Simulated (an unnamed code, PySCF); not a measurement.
# How long does CCSD(T) take for C5H13P?

C5H13P (SMILES CPCC(C)C) has 19 atoms, and is taken here as neutral and with spin multiplicity 1. A run at the CCSD(T)/def2-SVP level (153 basis functions) needed 28 s in the unnamed code, on 4 threads of an Arm Neoverse V2.

Neighbour distances: C–P 1.85 to 1.87 Å, C–C 1.52 to 1.53 Å, P–H 1.43 Å, C–H 1.10 to 1.11 Å. Single points, computed with the unnamed code. Hardware for each run: 4 threads of an Arm Neoverse V2.
- MP2 (def2-TZVPP, 379 functions; 10 frozen orbitals): 9.3 s; energy −538.77826 hartree, correlation energy −1.04758 hartree
- CCSD(T) (def2-SVP, 153 functions; 10 frozen orbitals): 28 s; energy −538.36879 hartree, correlation energy −0.97008 hartree

No ratio is drawn from the two times, since the runs differ in settings.

Another geometry was used too. Neighbour distances: C–P 1.85 to 1.86 Å, C–C 1.52 to 1.53 Å, P–H 1.40 Å, C–H 1.09 to 1.10 Å. NMR calculation, computed with PySCF 2.14.0 (with in-house routines). Settings: pcseg-1 (153 functions); density fitting; ωB97X. Result: mean C shielding 172.2 ppm, mean H shielding 30.63 ppm, HOMO–LUMO gap 11.96 eV.

Another geometry was used too. Neighbour distances: C–P 1.85 to 1.87 Å, C–C 1.52 to 1.53 Å, P–H 1.40 Å, C–H 1.09 to 1.10 Å. Single point, run with the unnamed code. Settings: def2-SVP (153 functions); no search from other starts. r²SCAN-D4 took 1.6 s on 4 threads of an Arm Neoverse V2. Result: energy −539.30632 hartree.

The CCSD(T)/def2-SVP run was launched with `dft run input.yaml --threads 4 --pin off --max-ram 7830MiB --events-out events.jsonl --progress --plain --runs-dir runs`.

Each time is the wall time of a single run on a host shared with other jobs, which makes it rough. The times of the unnamed code are those of a development build of December 2026. Unless noted, its times include a search for a lower state from other starts. Results belong to these settings; their convergence is not shown here.
